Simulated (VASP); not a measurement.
# What PBE and r²SCAN cost for Mg7InF16

The system is a supercell of composition Mg7InF16 with a charge of +1 per cell. A run at the r²SCAN level (24 atoms, 3×3×3 k mesh) finished in 10 min in VASP, with 1 MPI rank on an Intel Xeon 6975P-C (Granite Rapids).

Cell: 24 atoms, edges of 7.089 Å, angles of 60°, 10.49 Å³ per atom. Single points with forces and stress, run with VASP 6.6.1. Settings: plane waves to 520 eV with PAW (F, In_d, Mg); a 3×3×3 k mesh; no spin polarisation. Hardware for each run: 1 MPI rank on an Intel Xeon 6975P-C (Granite Rapids).
- PBE: 3.2 min; largest force 0.080 eV/Å
- r²SCAN (also field gradients): 10 min; largest force 0.048 eV/Å

No cost ratio is given, since the runs differ in settings. The time of r²SCAN includes a first step with PBE, which took 2.3 min.

Each step of the r²SCAN run was launched with `mpirun -np 1 vasp_std > vasp.out`.

Times are wall-clock times, each measured once on a shared host, where other jobs can slow it. The results hold for the settings shown, and need not be converged.
